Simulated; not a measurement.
Timings for CH2AlISi: HF and r²SCAN

CH2AlISi has 6 atoms, and is taken here as neutral and with spin multiplicity 1. A run at the r²SCAN-D4/def2-SVP level (86 basis functions) took 3.3 s, on 1 thread of an Arm Neoverse V1. Every run below took under ten seconds.

Neighbour distances: Al–I 2.57 Å, Al–Si 2.58 Å, Si–C 1.80 Å, Al–C 1.88 Å. No bond of normal length joins CAlISi, H and H, which come within 0.82 Å. Single points, computed with an electronic-structure code. Each run used 1 thread of an Arm Neoverse V1.

Method     Basis                    Energy (hartree)  Wall time  Notes
r²SCAN-D4  def2-SVP (86 functions)  −868.67219        3.3 s      no search from other starts; core potential
HF         STO-3G (52 functions)    −7413.66959       0.89 s

No cost ratio is given, since the runs differ in settings.

The r²SCAN-D4/def2-SVP run was launched with:
    dft run input.yaml --threads 1 --pin off --max-ram 2610MiB --events-out events.jsonl --progress --plain --runs-dir runs

Each time is the wall time of a single run on a shared host, where other jobs can slow it. The program was a development build of December 2026, and later builds may differ in speed. Unless noted, its times include a search for a lower state from other starts. The results hold for the settings shown, and need not be converged.
